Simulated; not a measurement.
# C7H9O at 2 levels of theory: results, times and hardware

C7H9O (SMILES Cc1ccc(C)[o+]c1) has 17 atoms, and is taken here with a charge of +1 and with spin multiplicity 3, which need not be its ground state. A run at the PBE0/def2-SVPD level (235 basis functions) needed 13 s, on 4 threads of an Arm Neoverse V1. Every run below took under a minute.

Neighbour distances: C–O 1.33 Å, C–C 1.38 to 1.50 Å, C–H 1.09 to 1.10 Å. Single point, computed with an electronic-structure code. Settings: def2-SVPD (235 functions); unrestricted. PBE0 took 13 s on 4 threads of an Arm Neoverse V1. Result: energy −346.37006 hartree.

Another geometry was used too. Neighbour distances: C–O 1.31 to 1.32 Å, C–C 1.38 to 1.48 Å, C–H 1.08 to 1.09 Å. Single point, run with an electronic-structure code. Settings: def2-SVP (157 functions); unrestricted; no search from other starts. r²SCAN-D4 took 4.5 s on 4 threads of an Arm Neoverse V1. Result: energy −346.55516 hartree.

The PBE0/def2-SVPD run was launched with `dft run input.yaml --threads 4 --pin off --max-ram 7830MiB --events-out events.jsonl --progress --plain --runs-dir runs`.

Times are wall-clock times, each measured once on a host shared with other jobs, which makes it rough. The program was a development build of December 2026, and later builds may differ in speed. Unless noted, its times include a search for a lower state from other starts. Results belong to these settings; their convergence is not shown here.
